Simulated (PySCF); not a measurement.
# C7H4Cl2OSe at 3 levels of theory: results, times and hardware

C7H4Cl2OSe (SMILES O=C(Cl)c1ccccc1[Se]Cl) has 15 atoms, and is taken here as neutral and with spin multiplicity 1. An NMR calculation at the B3LYP/pcSseg-1 level (245 basis functions) finished in 2.6 min in PySCF, on 1 thread of an Intel Xeon at 2.3 GHz. Every run below took under five minutes.

Neighbour distances include: Se–Cl 2.17 Å, C–Se 1.89 Å, C–Cl 1.74 Å, C–O 1.21 Å. NMR calculations, computed with PySCF 2.14.0 (with in-house routines). Settings: pcSseg-1 (245 functions); density fitting. Hardware for each run: 1 thread of an Intel Xeon at 2.3 GHz.

| Method | Mean C shielding (ppm) | Mean H shielding (ppm) | HOMO–LUMO gap (eV) | Wall time |
| --- | --- | --- | --- | --- |
| PBE | 39.4 | 23.63 | 2.32 | 2.8 min |
| B3LYP | 34.9 | 23.79 | 3.70 | 2.6 min |
| PBE0 | 41.2 | 23.53 | 4.07 | 2.1 min |

No ratio to PBE is drawn for B3LYP or PBE0, because of possibly different loads on the hosts. A busy host probably lengthened the runs of PBE, B3LYP and PBE0.

Each time is the wall time of a single run on a host shared with other jobs, which makes it rough. The results hold for the settings shown, and need not be converged.
